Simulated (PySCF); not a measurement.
# How long does ωB97X-D take for C13H28O3?

C13H28O3 (SMILES COC(C)(C)CC(C)(CC(C)(C)OC)OC) has 44 atoms, and is taken here as neutral and with spin multiplicity 1. An NMR calculation at the ωB97X-D/6-31G* level (280 basis functions) needed 2.1 min in PySCF, on 1 thread of an AMD EPYC 9R45 (Zen 5). Every run below took under five minutes.

Neighbour distances: C–O 1.40 to 1.43 Å, C–C 1.53 to 1.55 Å, C–H 1.08 to 1.10 Å. NMR calculations, computed with PySCF 2.14.0 (with in-house routines). Settings: 6-31G* (280 functions); density fitting. Hardware for each run: 1 thread of an AMD EPYC 9R45 (Zen 5).

| Method | Mean C shielding (ppm) | Mean H shielding (ppm) | HOMO–LUMO gap (eV) | Wall time |
| --- | --- | --- | --- | --- |
| B97-D | 145.2 | 30.40 | 6.31 | 2.3 min |
| ωB97X-D | 151.0 | 30.45 | 12.24 | 2.1 min |

No ratio is drawn from the two times, since the runs differ in settings.

Each time is the wall time of a single run on a host shared with other jobs, which makes it rough. The results hold for the settings shown, and need not be converged.
